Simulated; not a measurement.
# CHAlO2: results and run times by method

CHAlO2 (SMILES [O]1[CH]2[O][Al]12) has 5 atoms, and is taken here as neutral and with spin multiplicity 1. A run at the CCSD(T)/def2-TZVPP level (149 basis functions) finished in 12 s, on 1 thread of an AMD EPYC 9R45 (Zen 5). Every run below took under a minute.

Neighbour distances: Al–O 2.07 Å, Al–C 2.40 Å, C–O 1.26 Å, C–H 1.10 Å. Single points, computed with an electronic-structure code. Hardware for each run: 1 thread of an AMD EPYC 9R45 (Zen 5).

| Method | Basis | Energy (hartree) | Correlation energy (hartree) | HOMO–LUMO gap (eV) | Dipole (D) | Wall time | Notes |
| --- | --- | --- | --- | --- | --- | --- | --- |
| PBE0 | def2-TZVPD (169 functions) | −431.40010 | – | 4.71 | 0.99 | 2.4 s | also forces |
| CCSD(T) | def2-TZVPP (149 functions) | −430.94525 | −0.71276 | – | – | 12 s | 8 frozen orbitals |

No ratio is drawn from the two times, since the runs differ in settings.

Another geometry was used too. Neighbour distances: Al–O 1.99 to 2.01 Å, Al–C 2.29 Å, C–O 1.25 Å, C–H 1.10 Å. Single point, computed with an electronic-structure code. Settings: def2-SVP (65 functions); no search from other starts. r²SCAN-D4 took 0.66 s on 1 thread of an AMD EPYC 9R45 (Zen 5). Result: energy −431.28077 hartree, HOMO–LUMO gap 3.14 eV.

The CCSD(T)/def2-TZVPP run was launched with `dft run input.yaml --threads 1 --pin off --max-ram 2610MiB --events-out events.jsonl --progress --plain --runs-dir runs`.

Times are wall-clock times, each measured once on a shared host, where other jobs can slow it. The program was a development build of December 2026, and later builds may differ in speed. Unless noted, its times include a search for a lower state from other starts. Results belong to these settings; their convergence is not shown here.
